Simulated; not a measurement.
# What r²SCAN and MP2 cost for C2H5O3

C2H5O3 (SMILES [CH2]C(O)(O)O) has 10 atoms, and is taken here as neutral and with spin multiplicity 2. A run at the MP2/def2-TZVPP level (225 basis functions) took 5.4 s, on 2 threads of an Arm Neoverse V2.

Neighbour distances: C–O 1.38 to 1.40 Å, C–C 1.49 Å, O–H 0.96 to 0.97 Å, C–H 1.09 Å. Single points, run with an electronic-structure code. Settings: unrestricted. Each one ran with 2 threads of an Arm Neoverse V2.

| Method | Basis | Energy (hartree) | Correlation energy (hartree) | Dipole (D) | Wall time | Notes |
| --- | --- | --- | --- | --- | --- | --- |
| PBE0 | def2-TZVPD (239 functions) | −304.63582 | – | 1.41 | 9.0 s | also forces |
| MP2 | def2-TZVPP (225 functions) | −304.35257 | −1.02483 | – | 5.4 s | 5 frozen orbitals |
| CCSD(T) | def2-SVP (95 functions) | −303.82283 | −0.86187 | – | 25 s | 5 frozen orbitals |

No ratio to PBE0/def2-TZVPD is drawn for MP2/def2-TZVPP or CCSD(T)/def2-SVP, since the runs differ in settings.

Another geometry was used too. Neighbour distances: C–O 1.39 to 1.42 Å, C–C 1.48 Å, O–H 0.96 to 0.97 Å, C–H 1.07 Å. Single point, run with an electronic-structure code. Settings: def2-SVP (95 functions); unrestricted; no search from other starts. r²SCAN-D4 took 2.3 s on 2 threads of an Arm Neoverse V2. Result: energy −304.44605 hartree.

The MP2/def2-TZVPP run was launched with `dft run input.yaml --threads 2 --pin off --max-ram 4350MiB --events-out events.jsonl --progress --plain --runs-dir runs`.

Times are wall-clock times, each measured once on a host shared with other jobs, which makes it rough. The program was a development build of December 2026, and later builds may differ in speed. Unless noted, its times include a search for a lower state from other starts. Results belong to these settings; their convergence is not shown here.
